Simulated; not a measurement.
# What PBE and r²SCAN cost for RuBr4

The system is a crystal of composition RuBr4. A run at the r²SCAN level (5 atoms, 6×6×6 k mesh) needed 25 s, on 1 thread of an Intel Xeon at 2.7 GHz.

Cell: 5 atoms, space group I-43m, edges of 6.997 Å, angles of 109.5°, 52.74 Å³ per atom. Single points with forces and stress, run with an electronic-structure code. Settings: a 6×6×6 k mesh; no spin polarisation. Hardware for each run: 1 thread of an Intel Xeon at 2.7 GHz.

| Method | Basis | Gap (eV) | Pressure (GPa) | Largest force (eV/Å) | Wall time | Notes |
| --- | --- | --- | --- | --- | --- | --- |
| PBE | PAW, 420 eV | 0.72 | 0.0 | 0.015 | 2.1 min | also bands on a path, DOS, Bader charges, populations and fields on a grid |
| r²SCAN | PAW, 500 eV | 1.01 | −0.5 | 0.160 | 25 s |  |

No cost ratio is given, since the runs differ in settings.

The r²SCAN run was launched with `dft run input.yaml --threads 1 --pin off --max-ram 2560MiB --backend cpu --events-out ev --progress --plain --runs-dir out`.

Times are wall-clock times, each measured once on a host shared with other jobs, which makes it rough. The program was a development build of December 2026, and later builds may differ in speed. Gaps are read on the k mesh, which can miss the band edges. The results hold for the settings shown, and need not be converged.
